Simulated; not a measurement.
# CH5NOSi at 11 levels of theory: results, times and hardware

CH5NOSi (SMILES OC=N[SiH3]) has 9 atoms, and is taken here as neutral and with spin multiplicity 1. A run at the CCSD(T)/def2-TZVPP level (205 basis functions) took 84 s, on 2 threads of an Arm Neoverse V1. Every run below took under five minutes.

Neighbour distances include: Si–N 1.73 Å, C–O 1.34 Å, C–N 1.25 Å, Si–H 1.48 to 1.49 Å. Single points, computed with an electronic-structure code. Hardware for each run: 2 threads of an Arm Neoverse V1.

| Method | Basis | Energy (hartree) | Correlation energy (hartree) | HOMO–LUMO gap (eV) | Dipole (D) | Wall time | Notes |
| --- | --- | --- | --- | --- | --- | --- | --- |
| LDA | def2-TZVPP (205 functions) | −458.14550 | – | 5.05 | – | 1.4 s |  |
| revPBE-D4 | def2-TZVPP (205 functions) | −460.57681 | – | 5.20 | – | 2.3 s |  |
| B97M-V | def2-TZVPP (205 functions) | −460.56461 | – | 5.92 | – | 12 s |  |
| r²SCAN-D4 | def2-TZVPP (205 functions) | −460.55420 | – | 5.69 | 0.67 | 6.0 s | also forces |
| HSE06-D4 | def2-TZVPP (205 functions) | −460.34392 | – | 6.88 | – | 3.4 s |  |
| LC-ωPBE | def2-TZVPP (205 functions) | −460.47208 | – | 12.86 | – | 2.9 s |  |
| PBE0-D4 | def2-TZVPP (205 functions) | −460.35928 | – | 7.67 | – | 2.9 s |  |
| PBE-QIDH | def2-TZVPP (205 functions) | −460.24450 | – | – | – | 6.0 s | 8 frozen orbitals |
| MP2 | aug-cc-pVTZ (303 functions) | −460.48877 | −0.73884 | – | – | 27 s | 8 frozen orbitals; scalar-relativistic; also forces |
| RPA@PBE | def2-TZVPP (205 functions) | −460.25170 | −1.18539 | – | – | 5.5 s | 8 frozen orbitals |
| CCSD(T) | def2-TZVPP (205 functions) | −459.90341 | −0.78276 | – | – | 84 s | 8 frozen orbitals |

With matching settings and hardware, PBE-QIDH/def2-TZVPP took about 4.1 times as long as LDA/def2-TZVPP, RPA@PBE/def2-TZVPP about 3.8 times and CCSD(T)/def2-TZVPP about 58 times. No ratio to LDA/def2-TZVPP is drawn for r²SCAN-D4/def2-TZVPP or MP2/aug-cc-pVTZ, since the runs differ in settings.

The CCSD(T)/def2-TZVPP run was launched with `dft run in.yaml --threads 2 --pin off --events-out ev --progress --plain --max-ram 4352MiB`.

Times are wall-clock times, each measured once on a shared host, where other jobs can slow it. The program was a development build of December 2026, and later builds may differ in speed. Unless noted, its times include a search for a lower state from other starts. Results belong to these settings; their convergence is not shown here.
